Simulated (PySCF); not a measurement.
# How long does PBE0 take for C6H8F4?

C6H8F4 (SMILES FCC=CCCC(F)(F)F) has 18 atoms, and is taken here as neutral and with spin multiplicity 1. An NMR calculation at the PBE0/pcSseg-1 level (210 basis functions) finished in 65 s in PySCF, on 1 thread of an Arm Neoverse N1. Every run below took under five minutes.

Neighbour distances: C–F 1.34 to 1.37 Å, C–C 1.33 to 1.53 Å, C–H 1.10 to 1.11 Å. NMR calculations, run with PySCF 2.14.0 (with in-house routines). Settings: pcSseg-1 (210 functions); density fitting. Hardware for each run: 1 thread of an Arm Neoverse N1.
- CAM-B3LYP: 82 s; mean C shielding 88.9 ppm, mean H shielding 27.64 ppm, HOMO–LUMO gap 10.17 eV
- PBE0 (also field gradients): 65 s; mean C shielding 92.5 ppm, mean H shielding 27.55 ppm, HOMO–LUMO gap 7.66 eV

No cost ratio is given, since the runs differ in settings.

Times are wall-clock times, each measured once on a host shared with other jobs, which makes it rough. Results belong to these settings; their convergence is not shown here.
